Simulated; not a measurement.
The cost of calculations on CH11NSi4

CH11NSi4 has 17 atoms, and is taken here as neutral and with spin multiplicity 1. A run at the CCSD(T)/def2-SVP level (155 basis functions) took 27 s, on 4 threads of an Arm Neoverse V1. Every run below took under a minute.

Neighbour distances include: Si–Si 2.59 Å, Si–N 1.75 to 1.78 Å, Si–C 1.88 to 1.91 Å, Si–H 1.51 Å. Single points, run with an electronic-structure code. Hardware for each run: 4 threads of an Arm Neoverse V1.

Method   Basis                       Energy (hartree)  Correlation energy (hartree)  Wall time  Notes
MP2      def2-TZVPP (384 functions)  −1255.48938       −0.87469                      13 s       22 frozen orbitals
CCSD(T)  def2-SVP (155 functions)    −1254.90135       −0.81240                      27 s       22 frozen orbitals

No cost ratio is given, since the runs differ in settings.

Another geometry was used too. Neighbour distances include: Si–Si 2.67 Å, Si–N 1.73 to 1.76 Å, Si–C 1.89 to 1.92 Å, Si–H 1.46 to 1.47 Å. Single point, computed with an electronic-structure code. Settings: def2-SVP (155 functions); no search from other starts. r²SCAN-D4 took 2.5 s on 4 threads of an Arm Neoverse V1. Result: energy −1256.90242 hartree.

The CCSD(T)/def2-SVP run was launched with:
    dft run input.yaml --threads 4 --pin off --max-ram 7830MiB --events-out events.jsonl --progress --plain --runs-dir runs

Each time is the wall time of a single run on a host shared with other jobs, which makes it rough. The program was a development build of December 2026, and later builds may differ in speed. Unless noted, its times include a search for a lower state from other starts. Results belong to these settings; their convergence is not shown here.
